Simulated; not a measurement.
# How long does PBE0 take for C26H8F6S8?

C26H8F6S8 has 48 atoms, and is taken here with a charge of −1 and with spin multiplicity 2. A run at the PBE0-D4/def2-SVP level (632 basis functions) took 11 s, on one NVIDIA H100 GPU and 2 threads of an AMD EPYC 7R13 (Zen 3). Every run below took under a minute.

Neighbour distances: C–S 1.74 to 1.77 Å, C–F 1.35 to 1.36 Å, C–C 1.38 to 1.50 Å, C–H 1.10 Å. Single points, computed with an electronic-structure code. Settings: def2-SVP (632 functions); unrestricted; no search from other starts; density fitting. Hardware for each run: one NVIDIA H100 GPU and 2 threads of an AMD EPYC 7R13 (Zen 3).
- PBE-D4 (started from an earlier run): 11 s; energy −4775.10735 hartree
- HF (started from an earlier run): 15 s; energy −4763.83375 hartree
- PBE0-D4: 11 s; energy −4775.37773 hartree

No ratio to PBE-D4 is drawn for PBE0-D4, since the runs differ in settings. ⟨S²⟩ of the unrestricted determinant reaches 2.71, against 0.75 for a pure spin state.

The PBE0-D4 run was launched with `dft run in.yaml --threads 2 --pin off --events-out ev --progress --plain --max-ram 20480MiB --backend cuda --devices 0, --max-vram 18GiB`.

Times are wall-clock times, each measured once on a host shared with other jobs, which makes it rough. Other jobs may have used the GPU too. The times of the program are those of a development build of December 2026. Results belong to these settings; their convergence is not shown here.
